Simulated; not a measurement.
# How long does HSE06 take for CoAl31As32?

The system is a supercell of composition CoAl31As32. A run at the HSE06 level (64 atoms, 1×1×1 shifted k mesh) took 54 s, on one NVIDIA GB300 GPU and 8 threads of an Arm Neoverse V2. Every run below took under a minute.

Cell: 64 atoms, edges of 11.348 Å, angles of 90°, 22.83 Å³ per atom. Single point with forces, populations and analysis of states, computed with an electronic-structure code. Settings: plane waves to 420 eV with PAW; a 1×1×1 shifted k mesh; no spin polarisation; symmetry off. HSE06 took 54 s on one NVIDIA GB300 GPU and 8 threads of an Arm Neoverse V2. Result: gap 1.49 eV, largest force 0.746 eV/Å.

The forces show that the atoms are well away from equilibrium.

Starting cell: 64 atoms, edges of 11.348 Å, angles of 90°, 22.83 Å³ per atom. Its atoms' positions may differ from those above. Relaxation of the atoms, run with an electronic-structure code. Further output: populations. Settings: plane waves to 420 eV with PAW; a 1×1×1 shifted k mesh; spin-polarised; symmetry off. PBEsol took 15 s on one NVIDIA GB300 GPU and 8 threads of an Arm Neoverse V2. Result: gap 0.12 eV, net moment 2.00 μB.

The HSE06 run was launched with `dft run in.yaml --threads 8 --pin off --max-ram 118750MiB --runs-dir r --events-out ev --progress --plain --backend cuda --devices 0,`.

Times are wall-clock times, each measured once on a shared host, where other jobs can slow it. Other jobs may have used the GPU too. The times of the program are those of a development build of December 2026. With spin, its times can include a search for a lower state. Gaps lie between the cell's highest filled and lowest empty level on the k mesh. The results hold for the settings shown, and need not be converged.
